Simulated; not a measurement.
# Timings for C2H6B: r²SCAN, CCSD(T) and more

C2H6B has 9 atoms, and is taken here with a charge of +1 and with spin multiplicity 1. A run at the CCSD(T)/def2-TZVP level (129 basis functions) took 9.9 s, on 1 thread of an Arm Neoverse V2. Every run below took under a minute.

Neighbour distances: C–C 1.64 Å, B–C 1.45 to 1.74 Å, C–H 1.09 to 1.10 Å, B–H 1.15 Å. Single points, computed with an electronic-structure code. Each run used 1 thread of an Arm Neoverse V2.

| Method | Basis | Energy (hartree) | Wall time | Notes |
| --- | --- | --- | --- | --- |
| r²SCAN-D4 | def2-SVP (72 functions) | −104.16765 | 1.2 s | no search from other starts |
| HF | STO-3G (21 functions) | −102.36730 | 0.08 s |  |

No cost ratio is given, since the runs differ in settings.

Another geometry was used too. Neighbour distances: C–C 1.64 Å, B–C 1.45 to 1.83 Å, C–H 1.11 to 1.12 Å, B–H 1.20 Å. Single point, run with an electronic-structure code. Settings: def2-TZVP (129 functions). CCSD(T) (3 frozen orbitals) took 9.9 s on 1 thread of an Arm Neoverse V2. Result: energy −104.09083 hartree, correlation energy −0.46995 hartree.

The CCSD(T)/def2-TZVP run was launched with `dft run input.yaml --threads 1 --pin off --max-ram 2610MiB --events-out events.jsonl --progress --plain --runs-dir runs`.

Times are wall-clock times, each measured once on a host shared with other jobs, which makes it rough. The times of the program are those of a development build of December 2026. Unless noted, its times include a search for a lower state from other starts. Results belong to these settings; their convergence is not shown here.
